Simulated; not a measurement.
# How long does HSE06 take for LuAlO3?

The system is a crystal of composition LuAlO3. A run at the HSE06 level (5 atoms, 4×4×4 k mesh) needed 19 s, on 4 threads of an Arm Neoverse N1. Every run below took under a minute.

Cell: 5 atoms, space group Pm-3m, edges of 3.655 Å, angles of 90°, 9.76 Å³ per atom. Single points with forces and stress, computed with an electronic-structure code. Settings: no spin polarisation.

| Method | Basis | k mesh | Gap (eV) | Pressure (GPa) | Wall time | Hardware | Notes |
| --- | --- | --- | --- | --- | --- | --- | --- |
| PBE | PAW, 420 eV | 6×6×6 | 3.13 | 6.6 | 1.3 s | 2 threads, Arm Neoverse V1 |  |
| r²SCAN | PAW, 500 eV | 6×6×6 | 3.63 | 0.0 | 2.8 s | 4 threads, Arm Neoverse N1 |  |
| HSE06 | PAW, 420 eV | 4×4×4 | 4.67 | 0.1 | 19 s | 4 threads, Arm Neoverse N1 | also fields on a grid |

No ratio to PBE is drawn for r²SCAN or HSE06, since the runs differ in hardware and settings.

The HSE06 run was launched with `dft run input.yaml --threads 4 --pin off --max-ram 4608MiB --backend cpu --events-out ev --progress --plain --runs-dir out`.

Each time is the wall time of a single run on a shared host, where other jobs can slow it. The program was a development build of December 2026, and later builds may differ in speed. Gaps are read on the k mesh, which can miss the band edges. Results belong to these settings; their convergence is not shown here.
